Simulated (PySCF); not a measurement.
What ωB97X and PBE0 cost for C2H5CuP

C2H5CuP has 9 atoms, and is taken here with a charge of +1 and with spin multiplicity 1. An NMR calculation at the PBE0/pcSseg-1 level (128 basis functions) finished in 13 s in PySCF, on 1 thread of an Intel Xeon Platinum 8259CL (Cascade Lake).

Neighbour distances include: Cu–P 2.22 Å, C–P 1.80 Å, C–C 1.33 Å, P–H 1.42 Å. NMR calculation, computed with PySCF 2.14.0 (with in-house routines). Settings: pcSseg-1 (128 functions); density fitting. PBE0 took 13 s on 1 thread of an Intel Xeon Platinum 8259CL (Cascade Lake). Result: mean C shielding 49.7 ppm, mean H shielding 25.05 ppm, HOMO–LUMO gap 5.24 eV.

The geometry is the same as above. Single point, computed with PySCF 2.14.0 (with in-house routines). Settings: def2-TZVP (174 functions); density fitting. ωB97X-D3(BJ) took 12 s on 1 thread of an Intel Xeon Platinum 8259CL (Cascade Lake). Result: energy −2060.90811 hartree, HOMO–LUMO gap 9.40 eV.

Each time is the wall time of a single run on a shared host, where other jobs can slow it. The results hold for the settings shown, and need not be converged.
